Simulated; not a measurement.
# What PBE and PBE0 cost for Si8NH16

Si8NH16 has 25 atoms, and is taken here with a charge of −1 and with spin multiplicity 3, which need not be its ground state. A run at the PBE0-D4/def2-TZVP level (423 basis functions) took 6.5 s, on one NVIDIA H100 GPU and 2 threads of an AMD EPYC 7R13 (Zen 3).

Neighbour distances: Si–Si 2.34 to 2.36 Å, Si–N 1.77 Å, Si–H 1.50 to 1.51 Å, N–H 1.03 Å. Single points, computed with an electronic-structure code. Settings: def2-TZVP (423 functions); unrestricted; no search from other starts; density fitting. Each run used one NVIDIA H100 GPU and 2 threads of an AMD EPYC 7R13 (Zen 3).
- PBE-D4 (started from an earlier run): 5.0 s; energy −2379.18492 hartree
- PBE0-D4: 6.5 s; energy −2379.41624 hartree
- r²SCANh-D4 (started from an earlier run): 7.5 s; energy −2380.17852 hartree

No ratio to PBE-D4 is drawn for PBE0-D4 or r²SCANh-D4, because of different settings or a start from an earlier run. The highest filled level lies above zero in at least one run, where the extra charge is then held only by the finite basis.

The PBE0-D4 run was launched with `dft run in.yaml --threads 2 --pin off --events-out ev --progress --plain --max-ram 22528MiB --backend cuda --devices 0, --max-vram 18GiB`.

Times are wall-clock times, each measured once on a host shared with other jobs, which makes it rough. Other jobs may have used the GPU too. The program was a development build of December 2026, and later builds may differ in speed. The results hold for the settings shown, and need not be converged.
